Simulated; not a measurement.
# CH5BClLiSi: results and run times by method

CH5BClLiSi has 10 atoms, and is taken here as neutral and with spin multiplicity 1. A run at the r²SCAN-D4/def2-SVP level (98 basis functions) finished in 1.8 s, on 2 threads of an Arm Neoverse V2. Every run below took under ten seconds.

Neighbour distances include: Si–Cl 2.59 Å, Si–C 1.94 Å, Li–Cl 2.16 Å, Li–Si 2.49 Å. Single points, computed with an electronic-structure code. Each run used 2 threads of an Arm Neoverse V2.
- r²SCAN-D4 (def2-SVP, 98 functions; no search from other starts): 1.8 s; energy −822.81802 hartree
- HF (STO-3G, 38 functions): 0.14 s; energy −812.27548 hartree

No cost ratio is given, since the runs differ in settings.

The r²SCAN-D4/def2-SVP run was launched with `dft run input.yaml --threads 2 --pin off --max-ram 4350MiB --events-out events.jsonl --progress --plain --runs-dir runs`.

Times are wall-clock times, each measured once on a shared host, where other jobs can slow it. The times of the program are those of a development build of December 2026. Unless noted, its times include a search for a lower state from other starts. The results hold for the settings shown, and need not be converged.
